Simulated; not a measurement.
# What PBE and HSE06 cost for MgSi47C47

The system is a supercell of composition MgSi47C47 with a charge of +1 per cell. A run at the HSE06 level (95 atoms, 1×1×1 shifted k mesh) finished in 7.9 min, on 8 threads of an Arm Neoverse V2, building on an earlier run. Every run below took under ten minutes.

Cell: 95 atoms, edges of 10.718, 10.718 and 10.129 Å, angles of 90°, 90° and 120°, 10.61 Å³ per atom. Single points with forces, computed with an electronic-structure code. Settings: a 1×1×1 shifted k mesh; spin-polarised; total moment held. Each run used 8 threads of an Arm Neoverse V2.

| Method | Basis | Gap (eV) | Largest force (eV/Å) | Net moment (μB) | Wall time | Notes |
| --- | --- | --- | --- | --- | --- | --- |
| PBE | PAW (an earlier set), 420 eV | 0.14 | 0.017 | 1.00 | 15 s | started from an earlier run |
| r²SCAN | PAW (an earlier set), 500 eV | 0.23 | 0.173 | 1.00 | 52 s |  |
| HSE06 | PAW (an earlier set), 420 eV | – | 0.320 | – | 7.9 min | started from an earlier run; also populations, field gradients and analysis of states |

No ratio to PBE is drawn for r²SCAN or HSE06, since the runs differ in settings. At one k point in this cell, the results of HSE06 may be off.

The HSE06 run was launched with `dft run input.yaml --threads 8 --pin off --max-ram 18841MiB --backend cpu --events-out ev --progress --plain --runs-dir out`.

Times are wall-clock times, each measured once on a host shared with other jobs, which makes it rough. The times of the program are those of a development build of December 2026. With spin, its times can include a search for a lower state. Gaps lie between the cell's highest filled and lowest empty level on the k mesh. The results hold for the settings shown, and need not be converged.
